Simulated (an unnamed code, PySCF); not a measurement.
# C3H10ClFSi2: results and run times by method

C3H10ClFSi2 (SMILES CC([SiH3])[SiH](F)CCl) has 17 atoms, and is taken here as neutral and with spin multiplicity 1. A run at the CCSD(T)/def2-SVP level (160 basis functions) took 42 s in the unnamed code, on 4 threads of an Arm Neoverse V1.

Neighbour distances include: C–Cl 1.82 Å, Si–F 1.64 Å, Si–C 1.88 to 1.90 Å, C–C 1.55 Å. Single points, run with the unnamed code. Each one ran with 4 threads of an Arm Neoverse V1.

| Method | Basis | Energy (hartree) | Correlation energy (hartree) | Wall time | Notes |
| --- | --- | --- | --- | --- | --- |
| MP2 | def2-TZVPP (390 functions) | −1257.64773 | −1.21420 | 14 s | 19 frozen orbitals |
| CCSD(T) | def2-SVP (160 functions) | −1256.86599 | −1.05847 | 42 s | 19 frozen orbitals |

No cost ratio is given, since the runs differ in settings.

Another geometry was used too. Neighbour distances include: Si–F 1.62 Å, C–Cl 1.78 Å, Si–C 1.89 to 1.91 Å, C–C 1.53 Å. NMR calculation with field gradients and fields on a grid, run with PySCF 2.14.0 (with in-house routines). Settings: pcSseg-1 (190 functions); density fitting; PBE0. Result: mean C shielding 172.7 ppm, mean H shielding 28.92 ppm, HOMO–LUMO gap 8.21 eV.

Another geometry was used too. Neighbour distances include: C–Cl 1.79 Å, Si–F 1.62 Å, Si–C 1.89 to 1.91 Å, C–C 1.53 Å. Single point, run with the unnamed code. Settings: def2-SVP (160 functions); no search from other starts. r²SCAN-D4 took 2.5 s on 4 threads of an Arm Neoverse V1. Result: energy −1258.74191 hartree.

The CCSD(T)/def2-SVP run was launched with `dft run input.yaml --threads 4 --pin off --max-ram 7830MiB --events-out events.jsonl --progress --plain --runs-dir runs`.

Each time is the wall time of a single run on a host shared with other jobs, which makes it rough. The times of the unnamed code are those of a development build of December 2026. Unless noted, its times include a search for a lower state from other starts. Results belong to these settings; their convergence is not shown here.
